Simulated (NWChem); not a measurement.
# CH3GeO2 at 2 levels of theory: results, times and hardware

CH3GeO2 (SMILES O=[C](O)[GeH2]) has 7 atoms, and is taken here as neutral and with spin multiplicity 2. A run at the B3LYP/6-31G* level (86 basis functions) needed 57 s in NWChem, on 1 thread of an AMD EPYC 7R13 (Zen 3). Every run below took under a minute.

Neighbour distances: Ge–C 2.02 Å, C–O 1.20 to 1.32 Å, Ge–H 1.55 Å, O–H 0.98 Å. Single points with forces, computed with NWChem 7.3.0. Settings: unrestricted. Each run used 1 thread of an AMD EPYC 7R13 (Zen 3).

| Method | Basis | Energy (hartree) | Dipole (D) | Wall time | Notes |
| --- | --- | --- | --- | --- | --- |
| HF | 3-21G (55 functions) | −2253.57680 | 1.99 | 7.5 s |  |
| B3LYP | 6-31G* (86 functions) | −2267.07349 | 1.59 | 57 s | Cartesian functions |

No ratio is drawn from the two times, since the runs differ in settings.

The B3LYP/6-31G* run was launched with `nwchem test.nw > test.out`.

Times are wall-clock times, each measured once on a shared host, where other jobs can slow it. The results hold for the settings shown, and need not be converged.
